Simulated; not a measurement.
# How long does HSE06 take for Li16Nb16HO48?

The system is a supercell of composition Li16Nb16HO48 with a charge of −1 per cell. A run at the HSE06 level (81 atoms, 1×1×1 k mesh) finished in 1.7 min, on 8 threads of an Intel Xeon Platinum 8488C (Sapphire Rapids), building on an earlier run.

Cell: 81 atoms, edges of 11.101 Å, angles of 55.7°, 10.76 Å³ per atom. Single points with forces, run with an electronic-structure code. Settings: a 1×1×1 k mesh; no spin polarisation. Hardware for each run: 8 threads of an Intel Xeon Platinum 8488C (Sapphire Rapids).
- PBE (plane waves to 420 eV with PAW (an earlier set); started from an earlier run): 3.9 s; gap 0.46 eV, largest force 0.019 eV/Å
- r²SCAN (plane waves to 500 eV with PAW (an earlier set)): 14 s; gap 0.51 eV, largest force 0.413 eV/Å
- HSE06 (plane waves to 420 eV with PAW (an earlier set); started from an earlier run; also populations and analysis of states): 1.7 min; gap 0.90 eV, largest force 0.547 eV/Å

No ratio to PBE is drawn for r²SCAN or HSE06, since the runs differ in settings. From PBE to HSE06 the gap goes from 0.46 to 0.90 eV. At one k point in this cell, the results of HSE06 may be off.

The HSE06 run was launched with `dft run input.yaml --threads 8 --pin off --max-ram 19783MiB --backend cpu --events-out ev --progress --plain --runs-dir out`.

Times are wall-clock times, each measured once on a host shared with other jobs, which makes it rough. The times of the program are those of a development build of December 2026. Gaps lie between the cell's highest filled and lowest empty level on the k mesh. The 1×1×1 mesh is coarse, and a denser one would cost more. Results belong to these settings; their convergence is not shown here.
